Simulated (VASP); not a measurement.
# How long does r²SCAN take for Sc2CO2?

The system is a slab of composition Sc2CO2. A run at the r²SCAN level (5 atoms, 9×9×1 k mesh) finished in 16 min in VASP, with 1 MPI rank on an Intel Xeon.

Cell: 5 atoms, edges of 3.351, 3.351 and 34.000 Å, angles of 90°, 90° and 120°. Single points with forces and stress, run with VASP 6.6.1. Settings: a 9×9×1 k mesh; no spin polarisation. Each run used 1 MPI rank on an Intel Xeon.
- PBE-D3(BJ) (plane waves to 520 eV with PAW (C, O, Sc_sv)): 3.7 min; gap 2.13 eV, largest force 0.069 eV/Å
- r²SCAN (plane waves to 580 eV with PAW (C, O, Sc_sv)): 16 min; gap 2.46 eV, largest force 0.192 eV/Å

No ratio is drawn from the two times, since the runs differ in settings. The time of r²SCAN includes a first step with PBE, which took 4.3 min.

Each step of the r²SCAN run was launched with `mpirun -np 1 vasp_std > vasp.out`.

Times are wall-clock times, each measured once on a shared host, where other jobs can slow it. Gaps lie between the cell's highest filled and lowest empty level on the k mesh. Results belong to these settings; their convergence is not shown here.
